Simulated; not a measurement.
# The cost of calculations on CHCl2FGe

CHCl2FGe has 6 atoms, and is taken here as neutral and with spin multiplicity 3, which need not be its ground state. A run at the PBE0/def2-TZVPD level (232 basis functions) took 20 s, on 1 thread of an Intel Xeon 6975P-C (Granite Rapids). Every run below took under a minute.

Neighbour distances include: Ge–Cl 2.70 Å, Ge–F 1.76 Å, Ge–C 2.03 Å, C–Cl 1.76 to 1.82 Å. Single point, run with an electronic-structure code. Settings: def2-TZVPD (232 functions); unrestricted. PBE0 took 20 s on 1 thread of an Intel Xeon 6975P-C (Granite Rapids). Result: energy −3135.25446 hartree.

Another geometry was used too. Neighbour distances include: Ge–Cl 2.46 Å, Ge–F 1.82 Å, Ge–C 2.09 Å, C–Cl 1.75 to 1.80 Å. Single point, run with an electronic-structure code. Settings: def2-SVP (101 functions); unrestricted; no search from other starts. r²SCAN-D4 took 3.6 s on 1 thread of an Intel Xeon 6975P-C (Granite Rapids). Result: energy −3135.04804 hartree.

The PBE0/def2-TZVPD run was launched with `dft run input.yaml --threads 1 --pin off --max-ram 2610MiB --events-out events.jsonl --progress --plain --runs-dir runs`.

Each time is the wall time of a single run on a shared host, where other jobs can slow it. The times of the program are those of a development build of December 2026. Unless noted, its times include a search for a lower state from other starts. Results belong to these settings; their convergence is not shown here.
